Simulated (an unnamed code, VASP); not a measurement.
# How long does r²SCAN take for TlAs3Te?

The system is a crystal of composition TlAs3Te. A relaxation of cell and atoms at the r²SCAN+rVV10 level (5 atoms, 4×4×4 k mesh) took 19 min in VASP, with 1 MPI rank on an Intel Xeon Platinum 8481C (Sapphire Rapids).

Starting cell: 5 atoms, space group Pm-3m, edges of 5.299 Å, angles of 90°, 29.76 Å³ per atom. Relaxation of cell and atoms, run with VASP 6.6.1. Settings: plane waves to 550 eV with PAW (As, Te, Tl_d); a 4×4×4 k mesh; no spin polarisation. r²SCAN+rVV10 took 19 min with 1 MPI rank on an Intel Xeon Platinum 8481C (Sapphire Rapids). Result: relaxed volume 30.30 Å³/atom, no gap.

The time of r²SCAN+rVV10 includes a first relaxation with PBE, which took 1.8 min.

Starting cell: 5 atoms, space group Pm-3m, edges of 5.262 Å, angles of 90°, 29.13 Å³ per atom. Relaxation of cell and atoms, run with the unnamed code. Settings: plane waves to 420 eV with PAW; a 4×4×4 k mesh; no spin polarisation; PBEsol. Result: relaxed volume 29.76 Å³/atom, no gap.

Each step of the r²SCAN+rVV10 run was launched with `mpirun -np 1 vasp_std > vasp.out`.

Each time is the wall time of a single run on a shared host, where other jobs can slow it. The results hold for the settings shown, and need not be converged.
